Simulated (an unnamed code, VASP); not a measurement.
# Mg3ZnS4 at 3 levels of theory: results, times and hardware

The system is a crystal of composition Mg3ZnS4. A run at the r²SCAN level (8 atoms, 8×8×8 k mesh) finished in 12 s in the unnamed code, on 4 threads of an Arm Neoverse V2, building on an earlier run.

Cell: 8 atoms, space group I4/mmm, edges of 6.365 Å, angles of 131.7°, 131.7° and 70.7°, 17.59 Å³ per atom. Single points, computed with the unnamed code. Settings: no spin polarisation. Each one ran with 4 threads of an Arm Neoverse V2.

| Method | Basis | k mesh | Gap (eV) | Pressure (GPa) | Wall time | Notes |
| --- | --- | --- | --- | --- | --- | --- |
| PBE | PAW, 420 eV | 6×6×6 | 0.95 | 0.0 | 3.0 s | also forces and stress |
| r²SCAN | PAW, 500 eV | 8×8×8 | 1.44 | – | 12 s | started from an earlier run; also bands on a path |

No ratio is drawn from the two times, since the runs differ in settings.

Starting cell: 8 atoms, space group I4/mmm, edges of 6.294 Å, angles of 131.7°, 131.7° and 70.7°, 17.01 Å³ per atom. Relaxation of cell and atoms, computed with VASP 6.6.1. Settings: plane waves to 660 eV with PAW (Mg, S, Zn); a 6×6×6 k mesh; no spin polarisation; r²SCAN+rVV10. Result: relaxed volume 17.07 Å³/atom, gap 1.44 eV.

The r²SCAN run was launched with `dft run input.yaml --threads 4 --pin off --max-ram 8192MiB --backend cpu --events-out ev --progress --plain --runs-dir out`.

Times are wall-clock times, each measured once on a shared host, where other jobs can slow it. The unnamed code was a development build of December 2026, and later builds may differ in speed. Gaps are read on the k mesh, which can miss the band edges. The results hold for the settings shown, and need not be converged.
